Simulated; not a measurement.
# Zr7TiO16: results and run times by method

The system is a periodic cell of composition Zr7TiO16. A relaxation of cell and atoms at the r²SCAN level (24 atoms, 2×4×4 k mesh) took 6.1 min, on 8 threads of an Arm Neoverse N1. Every run below took under ten minutes.

Starting cell: 24 atoms, space group P1, edges of 10.502, 5.035 and 5.063 Å, angles of 90°, 11.15 Å³ per atom. Relaxations of cell and atoms, run with an electronic-structure code. Settings: a 2×4×4 k mesh; no spin polarisation.

| Method | Basis | Relaxed volume (Å³/atom) | Gap (eV) | Wall time | Hardware |
| --- | --- | --- | --- | --- | --- |
| PBE | PAW (an earlier set), 420 eV | 11.58 | 3.07 | 54 s | 8 threads, Intel Xeon 6975P-C (Granite Rapids) |
| PBEsol | PAW (an earlier set), 420 eV | 11.11 | 3.01 | 51 s | 8 threads, Intel Xeon 6975P-C (Granite Rapids) |
| r²SCAN | PAW (an earlier set), 500 eV | 11.32 | 3.47 | 6.1 min | 8 threads, Arm Neoverse N1 |

No ratio to PBE is drawn for r²SCAN, since the runs differ in hardware and settings.

The r²SCAN run was launched with `dft run input.yaml --threads 8 --pin off --max-ram 24576MiB --backend cpu --events-out ev --progress --plain --runs-dir out`.

Times are wall-clock times, each measured once on a shared host, where other jobs can slow it. The program was a development build of December 2026, and later builds may differ in speed. Gaps are read on the k mesh, which can miss the band edges. The results hold for the settings shown, and need not be converged.
